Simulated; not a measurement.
What r²SCAN and CCSD(T) cost for CH8BF3Si3

CH8BF3Si3 (SMILES B[SiH2][SiH]([SiH3])C(F)(F)F) has 16 atoms, and is taken here as neutral and with spin multiplicity 1. A run at the CCSD(T)/def2-SVP level (164 basis functions) took 78 s, on 2 threads of an Intel Xeon at 2.7 GHz. Every run below took under five minutes.

Neighbour distances include: Si–Si 2.34 to 2.35 Å, Si–C 1.95 Å, B–Si 2.01 Å, C–F 1.34 to 1.36 Å. Single points, run with an electronic-structure code. Each run used 2 threads of an Intel Xeon at 2.7 GHz.

Method   Basis                       Energy (hartree)  Correlation energy (hartree)  Wall time  Notes
MP2      def2-TZVPP (393 functions)  −1233.84826       −1.37237                      27 s       20 frozen orbitals
CCSD(T)  def2-SVP (164 functions)    −1232.89489       −1.17241                      78 s       20 frozen orbitals

No cost ratio is given, since the runs differ in settings.

Another geometry was used too. Neighbour distances include: Si–Si 2.33 to 2.36 Å, Si–C 1.96 Å, B–Si 1.95 Å, C–F 1.35 to 1.36 Å. Single point, run with an electronic-structure code. Settings: def2-SVP (164 functions); no search from other starts. r²SCAN-D4 took 3.9 s on 2 threads of an Intel Xeon at 2.7 GHz. Result: energy −1234.93029 hartree, HOMO–LUMO gap 4.19 eV.

The CCSD(T)/def2-SVP run was launched with:
    dft run input.yaml --threads 2 --pin off --max-ram 5220MiB --events-out events.jsonl --progress --plain --runs-dir runs

Each time is the wall time of a single run on a host shared with other jobs, which makes it rough. The times of the program are those of a development build of December 2026. Unless noted, its times include a search for a lower state from other starts. Results belong to these settings; their convergence is not shown here.
